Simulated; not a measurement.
# Ca8Ti7CuO24 at 2 levels of theory: results, times and hardware

The system is a supercell of composition Ca8Ti7CuO24. A run at the r²SCAN level (40 atoms, 1×1×1 shifted k mesh) finished in 38 s, on 7 threads of an Arm Neoverse V2. Every run below took under five minutes.

Starting cell: 40 atoms, edges of 7.683 Å, angles of 90°, 11.34 Å³ per atom. Relaxation of the atoms, run with an electronic-structure code. Further output: populations. Settings: plane waves to 420 eV with PAW; a 1×1×1 shifted k mesh; spin-polarised; symmetry off. PBEsol took 2.6 min on 7 threads of an Arm Neoverse V2. Result: gap 0.15 eV, net moment 1.00 μB.

Cell: 40 atoms, edges of 7.683 Å, angles of 90°, 11.34 Å³ per atom. Its atoms' positions may differ from those above. Single point with forces, populations and analysis of states, run with an electronic-structure code. Settings: plane waves to 500 eV with PAW; a 1×1×1 shifted k mesh; spin-polarised; symmetry off. r²SCAN took 38 s on 7 threads of an Arm Neoverse V2. Result: gap 0.34 eV, largest force 0.184 eV/Å, net moment 1.00 μB.

The r²SCAN run was launched with `dft run in.yaml --threads 7 --pin off --max-ram 13300MiB --runs-dir r --events-out ev --progress --plain`.

Times are wall-clock times, each measured once on a shared host, where other jobs can slow it. The program was a development build of December 2026, and later builds may differ in speed. With spin, its times can include a search for a lower state. Gaps lie between the cell's highest filled and lowest empty level on the k mesh. The 1×1×1 mesh is coarse, and a denser one would cost more. Results belong to these settings; their convergence is not shown here.
